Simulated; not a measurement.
# What r²SCAN and CCSD(T) cost for C4H5BO2

C4H5BO2 (SMILES Bc1cc(O)co1) has 12 atoms, and is taken here as neutral and with spin multiplicity 1. A run at the CCSD(T)/def2-SVP level (123 basis functions) needed 58 s, on 2 threads of an Intel Xeon at 2.5 GHz (Skylake/Cascade Lake). Every run below took under a minute.

Neighbour distances include: C–O 1.33 to 1.37 Å, C–C 1.38 to 1.41 Å, B–C 1.51 Å, O–H 0.96 Å. Single points, run with an electronic-structure code. Hardware for each run: 2 threads of an Intel Xeon at 2.5 GHz (Skylake/Cascade Lake).

| Method | Basis | Energy (hartree) | Correlation energy (hartree) | Wall time | Notes |
| --- | --- | --- | --- | --- | --- |
| MP2 | def2-TZVPP (287 functions) | −330.06616 | −1.19559 | 32 s | 7 frozen orbitals |
| CCSD(T) | def2-SVP (123 functions) | −329.53067 | −1.04080 | 58 s | 7 frozen orbitals |

No cost ratio is given, since the runs differ in settings.

Another geometry was used too. Neighbour distances include: C–O 1.33 to 1.36 Å, C–C 1.38 to 1.40 Å, B–C 1.52 Å, O–H 0.96 Å. Single point, computed with an electronic-structure code. Settings: def2-SVP (123 functions); no search from other starts. r²SCAN-D4 took 10 s on 2 threads of an Intel Xeon at 2.5 GHz (Skylake/Cascade Lake). Result: energy −330.25669 hartree, HOMO–LUMO gap 3.31 eV.

The CCSD(T)/def2-SVP run was launched with `dft run input.yaml --threads 2 --pin off --max-ram 5220MiB --events-out events.jsonl --progress --plain --runs-dir runs`.

Each time is the wall time of a single run on a shared host, where other jobs can slow it. The times of the program are those of a development build of December 2026. Unless noted, its times include a search for a lower state from other starts. The results hold for the settings shown, and need not be converged.
